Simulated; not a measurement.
C3H9BS: results and run times by method

C3H9BS has 14 atoms, and is taken here as neutral and with spin multiplicity 1. A run at the CCSD(T)/def2-TZVPP level (292 basis functions) took 4.6 min, on 4 threads of an Arm Neoverse V2. Every run below took under five minutes.

Neighbour distances include: C–S 1.79 to 1.82 Å, B–S 2.07 Å, C–C 1.53 Å, B–C 1.63 Å. Single points, computed with an electronic-structure code. Each run used 4 threads of an Arm Neoverse V2.

Method     Basis                       Energy (hartree)  Correlation energy (hartree)  HOMO–LUMO gap (eV)  Dipole (D)  Wall time  Notes
PBE-D4     def2-TZVPP (292 functions)  −542.44439        –                             5.53                3.55        3.5 s      also forces
r²SCAN-D4  def2-TZVPP (292 functions)  −542.70146        –                             6.07                3.57        6.5 s      also forces
PBE0-D4    def2-TZVPP (292 functions)  −542.50721        –                             7.76                –           3.8 s
ωB97M-V    def2-TZVPP (292 functions)  −542.70803        –                             11.81               3.53        14 s       also forces
ωB97X-V    def2-TZVPP (292 functions)  −542.72344        –                             12.23               –           9.0 s
B2PLYP     def2-TZVPP (292 functions)  −542.54455        –                             –                   –           8.0 s      9 frozen orbitals
MP2        def2-QZVPP (568 functions)  −541.98745        −0.88084                      –                   –           37 s       9 frozen orbitals
CCSD(T)    def2-TZVPP (292 functions)  −542.01057        −0.92208                      –                   –           4.6 min    9 frozen orbitals

At the same numerical settings on the same kind of machine, r²SCAN-D4/def2-TZVPP took about 1.9 times as long as PBE-D4/def2-TZVPP, and ωB97M-V/def2-TZVPP about 3.9 times. No ratio to PBE-D4/def2-TZVPP is drawn for the other higher levels, since the runs differ in settings.

The CCSD(T)/def2-TZVPP run was launched with:
    dft run in.yaml --threads 4 --pin off --events-out ev --progress --plain --max-ram 10444MiB

Times are wall-clock times, each measured once on a shared host, where other jobs can slow it. The program was a development build of December 2026, and later builds may differ in speed. Unless noted, its times include a search for a lower state from other starts. The results hold for the settings shown, and need not be converged.
